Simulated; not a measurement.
# What PBE and PBE0 cost for CuPH3Br

CuPH3Br has 6 atoms, and is taken here as neutral and with spin multiplicity 3, which need not be its ground state. A run at the PBE0-D4/def2-TZVP level (148 basis functions) took 16 s, on 4 threads of an Arm Neoverse V2. Every run below took under a minute.

Neighbour distances: Cu–Br 2.22 Å, Cu–P 2.17 Å, P–H 1.41 Å. Single points, run with an electronic-structure code. Settings: def2-TZVP (148 functions); unrestricted; no search from other starts. Hardware for each run: 4 threads of an Arm Neoverse V2.

| Method | Energy (hartree) | Wall time | Notes |
| --- | --- | --- | --- |
| PBE-D4 | −4556.96600 | 10 s | started from an earlier run |
| r²SCAN-D4 | −4557.70319 | 22 s | started from an earlier run |
| PBE0-D4 | −4557.07657 | 16 s |  |

No ratio to PBE-D4 is drawn for r²SCAN-D4 or PBE0-D4, because of different settings or a start from an earlier run.

The PBE0-D4 run was launched with `dft run in.yaml --threads 4 --pin off --events-out ev --progress --plain --max-ram 3916MiB`.

Each time is the wall time of a single run on a shared host, where other jobs can slow it. The times of the program are those of a development build of December 2026. The results hold for the settings shown, and need not be converged.
